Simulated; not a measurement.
# Timings for Zn11Ga5N5O11: r²SCAN and HSE06

The system is a periodic cell of composition Zn11Ga5N5O11. A run at the HSE06 level (96 atoms, 1×1×1 k mesh) needed 65 s, on one NVIDIA H100 GPU and 4 threads of an AMD EPYC 7R13 (Zen 3). Every run below took under five minutes.

Cell: 96 atoms, space group P1, edges of 9.742, 11.164 and 10.454 Å, angles of 90°, 11.84 Å³ per atom. Single points with forces, populations and analysis of states, run with an electronic-structure code. Settings: a 1×1×1 k mesh; no spin polarisation. Each one ran with one NVIDIA H100 GPU and 4 threads of an AMD EPYC 7R13 (Zen 3).

| Method | Basis | Gap (eV) | Largest force (eV/Å) | Wall time | Notes |
| --- | --- | --- | --- | --- | --- |
| r²SCAN | PAW, 500 eV | 0.01 | 0.387 | 13 s | also fields on a grid |
| HSE06 | PAW, 420 eV | 0.48 | 0.664 | 65 s |  |

No ratio is drawn from the two times, since the runs differ in settings.

The HSE06 run was launched with `dft run in.yaml --threads 4 --pin off --max-ram 42750MiB --runs-dir r --events-out ev --progress --plain --backend cuda --devices 0, --max-vram 37GiB`.

Times are wall-clock times, each measured once on a shared host, where other jobs can slow it. Other jobs may have used the GPU too. The times of the program are those of a development build of December 2026. Gaps are read on the k mesh, which can miss the band edges. The results hold for the settings shown, and need not be converged.
